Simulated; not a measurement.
# Si2N2O at 6 levels of theory: results, times and hardware

Si2N2O has 5 atoms, and is taken here as neutral and with spin multiplicity 1. A run at the CCSD(T)/def2-TZVPP level (177 basis functions) needed 26 s, on 4 threads of an Arm Neoverse V2, building on an earlier run. Every run below took under a minute.

Neighbour distances: Si–O 1.54 Å, Si–N 1.61 to 1.65 Å, N–N 1.26 Å. Single points, computed with an electronic-structure code. Settings: no search from other starts; started from an earlier run. Hardware for each run: 4 threads of an Arm Neoverse V2.

| Method | Basis | Energy (hartree) | Correlation energy (hartree) | HOMO–LUMO gap (eV) | Dipole (D) | Wall time | Notes |
| --- | --- | --- | --- | --- | --- | --- | --- |
| BLYP-D4 | def2-TZVP (167 functions) | −763.75500 | – | 1.06 | – | 1.1 s |  |
| PBE-D4 | def2-TZVP (167 functions) | −763.27095 | – | 1.09 | 3.98 | 1.2 s | also forces |
| r²SCAN-D4 | def2-TZVP (167 functions) | −763.59340 | – | 1.30 | – | 2.1 s |  |
| PBE0-D4 | def2-TZVP (167 functions) | −763.28244 | – | 2.75 | – | 2.0 s |  |
| ωB97M-V | def2-TZVP (167 functions) | −763.64435 | – | 6.52 | – | 4.6 s |  |
| CCSD(T) | def2-TZVPP (177 functions) | −762.50023 | −0.91113 | – | – | 26 s | 13 frozen orbitals |

No ratio to PBE-D4/def2-TZVP is drawn for the higher levels, since the runs differ in settings.

The CCSD(T)/def2-TZVPP run was launched with `dft run in.yaml --threads 4 --pin off --events-out ev --progress --plain --max-ram 4787MiB`.

Each time is the wall time of a single run on a shared host, where other jobs can slow it. The times of the program are those of a development build of December 2026. Results belong to these settings; their convergence is not shown here.
